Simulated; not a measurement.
# What PBE and PBE0 cost for Si6H

Si6H has 7 atoms, and is taken here with a charge of +1 and with spin multiplicity 3, which need not be its ground state. A run at the PBE0-D4/def2-TZVP level (228 basis functions) needed 13 s, on 4 threads of an Arm Neoverse V2. Every run below took under a minute.

Neighbour distances: Si–Si 2.30 to 2.65 Å, Si–H 1.51 Å. Single points, computed with an electronic-structure code. Settings: def2-TZVP (228 functions); unrestricted; no search from other starts. Hardware for each run: 4 threads of an Arm Neoverse V2.

| Method | Energy (hartree) | Wall time | Notes |
| --- | --- | --- | --- |
| PBE-D4 | −1736.43551 | 5.5 s | started from an earlier run |
| BHLYP-D4 | −1737.24832 | 16 s | started from an earlier run |
| PBE0-D4 | −1736.56729 | 13 s |  |

No ratio to PBE-D4 is drawn for BHLYP-D4 or PBE0-D4, because of different settings or a start from an earlier run.

The PBE0-D4 run was launched with `dft run in.yaml --threads 4 --pin off --events-out ev --progress --plain --max-ram 4787MiB`.

Times are wall-clock times, each measured once on a host shared with other jobs, which makes it rough. The program was a development build of December 2026, and later builds may differ in speed. Results belong to these settings; their convergence is not shown here.
